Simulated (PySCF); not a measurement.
Timings for C3H7F3OSi: KT3 and PBE0

C3H7F3OSi (SMILES FC(F)(F)CCO[SiH3]) has 15 atoms, and is taken here as neutral and with spin multiplicity 1. An NMR calculation at the PBE0/pcSseg-1 level (178 basis functions) needed 58 s in PySCF, on 1 thread of an Intel Xeon at 2.5 GHz. Every run below took under five minutes.

Neighbour distances include: Si–O 1.67 Å, C–F 1.33 to 1.34 Å, C–O 1.40 Å, C–C 1.50 to 1.52 Å. NMR calculations, computed with PySCF 2.14.0 (with in-house routines). Settings: pcSseg-1 (178 functions); density fitting. Each run used 1 thread of an Intel Xeon at 2.5 GHz.

Method  Mean C shielding (ppm)  Mean H shielding (ppm)  HOMO–LUMO gap (eV)  Wall time  Notes
KT3     105.6                   27.59                   6.38                78 s
PBE0    107.2                   27.42                   8.68                58 s       continuum solvent, chloroform

No cost ratio is given, since the runs differ in settings.

Times are wall-clock times, each measured once on a host shared with other jobs, which makes it rough. Results belong to these settings; their convergence is not shown here.
